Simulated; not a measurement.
# The cost of calculations on CH7AlSiTe

CH7AlSiTe (SMILES C[Te][AlH][SiH3]) has 11 atoms, and is taken here as neutral and with spin multiplicity 1. A run at the CCSD(T)/def2-TZVPP level (263 basis functions) finished in 3.1 min, on 4 threads of an Arm Neoverse V2. Every run below took under five minutes.

Neighbour distances include: Al–Te 2.51 Å, C–Te 2.15 Å, Al–Si 2.45 Å, Si–H 1.49 Å. Single points, computed with an electronic-structure code. Settings: core potential. Each run used 4 threads of an Arm Neoverse V2.

| Method | Basis | Energy (hartree) | Correlation energy (hartree) | HOMO–LUMO gap (eV) | Dipole (D) | Wall time | Notes |
| --- | --- | --- | --- | --- | --- | --- | --- |
| PBE-D4 | def2-TZVPP (263 functions) | −841.96381 | – | 3.07 | 1.20 | 2.5 s | also forces |
| r²SCAN-D4 | def2-TZVPP (263 functions) | −842.34045 | – | 3.46 | 1.24 | 4.9 s | also forces |
| PBE0-D4 | def2-TZVPP (263 functions) | −842.04494 | – | 4.69 | – | 3.2 s |  |
| ωB97M-V | def2-TZVPP (263 functions) | −842.20505 | – | 8.31 | 1.01 | 12 s | also forces |
| ωB97X-V | def2-TZVPP (263 functions) | −842.20166 | – | 8.63 | – | 8.5 s |  |
| B2PLYP | def2-TZVPP (263 functions) | −841.85469 | – | – | – | 6.0 s | 15 frozen orbitals |
| MP2 | def2-QZVPP (489 functions) | −840.91031 | −1.03917 | – | – | 19 s | 15 frozen orbitals |
| CCSD(T) | def2-TZVPP (263 functions) | −840.75881 | −0.90701 | – | – | 3.1 min | 15 frozen orbitals |

On like hardware and at like settings, r²SCAN-D4/def2-TZVPP took about 1.9 times as long as PBE-D4/def2-TZVPP, and ωB97M-V/def2-TZVPP about 4.8 times. No ratio to PBE-D4/def2-TZVPP is drawn for the other higher levels, since the runs differ in settings.

The CCSD(T)/def2-TZVPP run was launched with `dft run in.yaml --threads 4 --pin off --events-out ev --progress --plain --max-ram 10444MiB`.

Each time is the wall time of a single run on a shared host, where other jobs can slow it. The program was a development build of December 2026, and later builds may differ in speed. Unless noted, its times include a search for a lower state from other starts. The results hold for the settings shown, and need not be converged.
